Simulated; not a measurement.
# C4H5FO2 at 2 levels of theory: results, times and hardware

C4H5FO2 (SMILES O=CC1OCC1F) has 12 atoms, and is taken here as neutral and with spin multiplicity 1. A run at the r²SCAN-D4/def2-SVP level (123 basis functions) needed 5.1 s, on 2 threads of an Intel Xeon at 2.5 GHz (Skylake/Cascade Lake). Every run below took under ten seconds.

Neighbour distances: C–F 1.36 Å, C–O 1.19 to 1.43 Å, C–C 1.52 to 1.54 Å, C–H 1.09 to 1.11 Å. Single points, computed with an electronic-structure code. Each one ran with 2 threads of an Intel Xeon at 2.5 GHz (Skylake/Cascade Lake).
- r²SCAN-D4 (def2-SVP, 123 functions; no search from other starts): 5.1 s; energy −405.13999 hartree, HOMO–LUMO gap 4.18 eV
- HF (STO-3G, 40 functions): 0.69 s; energy −398.19994 hartree

No cost ratio is given, since the runs differ in settings.

The r²SCAN-D4/def2-SVP run was launched with `dft run input.yaml --threads 2 --pin off --max-ram 5220MiB --events-out events.jsonl --progress --plain --runs-dir runs`.

Times are wall-clock times, each measured once on a shared host, where other jobs can slow it. The program was a development build of December 2026, and later builds may differ in speed. Unless noted, its times include a search for a lower state from other starts. Results belong to these settings; their convergence is not shown here.
